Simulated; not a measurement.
# The cost of calculations on Cs2MgSe2

The system is a crystal of composition Cs2MgSe2. A relaxation of cell and atoms at the r²SCAN+rVV10 level (10 atoms, 6×6×2 k mesh) needed 2.9 min, on 4 threads of an Arm Neoverse V1. Every run below took under five minutes.

Starting cell: 10 atoms, space group P6_3/mmc, edges of 4.238, 4.238 and 23.999 Å, angles of 90°, 90° and 120°, 37.33 Å³ per atom. Relaxation of cell and atoms, run with an electronic-structure code. Further output: fields on a grid. Settings: plane waves to 500 eV with PAW; a 6×6×2 k mesh; no spin polarisation. r²SCAN+rVV10 took 2.9 min on 4 threads of an Arm Neoverse V1. Result: relaxed volume 34.46 Å³/atom, gap 0.66 eV.

Starting cell: 10 atoms, space group P6_3/mmc, edges of 4.914, 4.914 and 17.459 Å, angles of 90°, 90° and 120°, 36.51 Å³ per atom. Relaxation of cell and atoms, computed with an electronic-structure code. Settings: plane waves to 420 eV with PAW; a 6×6×2 k mesh; no spin polarisation. PBEsol took 3.0 min on 4 threads of an Arm Neoverse V1. Result: relaxed volume 37.33 Å³/atom, no gap.

The r²SCAN+rVV10 run was launched with `dft run input.yaml --threads 4 --pin off --max-ram 4608MiB --backend cpu --events-out ev --progress --plain --runs-dir out`.

Each time is the wall time of a single run on a host shared with other jobs, which makes it rough. The times of the program are those of a development build of December 2026. Gaps are read on the k mesh, which can miss the band edges. Results belong to these settings; their convergence is not shown here.
